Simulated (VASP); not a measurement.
What PBE and r²SCAN cost for BeSn3

The system is a crystal of composition BeSn3. A run at the r²SCAN level (4 atoms, 8×8×8 k mesh) finished in 4.9 min in VASP, with 1 MPI rank on an AMD EPYC (Zen 5). Every run below took under ten minutes.

Starting cell: 4 atoms, space group Pm-3m, edges of 4.546 Å, angles of 90°, 23.49 Å³ per atom. Relaxation of cell and atoms, run with VASP 6.6.1. Settings: plane waves to 600 eV with PAW (Be, Sn_d); a 10×10×10 k mesh; no spin polarisation. PBE took 7.4 min with 1 MPI rank on an AMD EPYC (Zen 3). Result: relaxed volume 23.81 Å³/atom, no gap.

Another cell: 4 atoms, space group Pm-3m, edges of 4.402 Å, angles of 90°, 21.32 Å³ per atom. Single point, run with VASP 6.6.1. Settings: plane waves to 660 eV with PAW (Be, Sn_d); an 8×8×8 k mesh; no spin polarisation. r²SCAN took 4.9 min with 1 MPI rank on an AMD EPYC (Zen 5). Result: no gap, pressure 6.1 GPa.

The time of r²SCAN includes a first step with PBE, which took 60 s.

Each step of the r²SCAN run was launched with:
    mpirun -np 1 vasp_std > vasp.out

Times are wall-clock times, each measured once on a shared host, where other jobs can slow it. Results belong to these settings; their convergence is not shown here.
